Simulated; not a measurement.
How long does r²SCAN take for RbNa3Li12Si4O16?

The system is a periodic cell of composition RbNa3Li12Si4O16. A run at the r²SCAN level (36 atoms, 4×4×4 k mesh) took 75 s, on 1 thread of an AMD EPYC 9R14 (Zen 4). Every run below took under five minutes.

Cell: 36 atoms, space group I4/m, edges of 8.393 Å, angles of 98.2°, 98.2° and 135.5°, 10.65 Å³ per atom. Single points with forces, stress, populations and field gradients, computed with an electronic-structure code. Settings: a 4×4×4 k mesh; no spin polarisation. Each one ran with 1 thread of an AMD EPYC 9R14 (Zen 4).

Method  Basis        Gap (eV)  Pressure (GPa)  Largest force (eV/Å)  Wall time  Notes
PBE     PAW, 420 eV  4.70      −0.1            0.073                 46 s       also fields on a grid
r²SCAN  PAW, 500 eV  5.37      −4.0            0.503                 75 s

No ratio is drawn from the two times, since the runs differ in settings.

The r²SCAN run was launched with:
    dft run input.yaml --threads 1 --pin off --max-ram 2560MiB --backend cpu --events-out ev --progress --plain --runs-dir out

Each time is the wall time of a single run on a shared host, where other jobs can slow it. The program was a development build of December 2026, and later builds may differ in speed. Gaps are read on the k mesh, which can miss the band edges. Results belong to these settings; their convergence is not shown here.
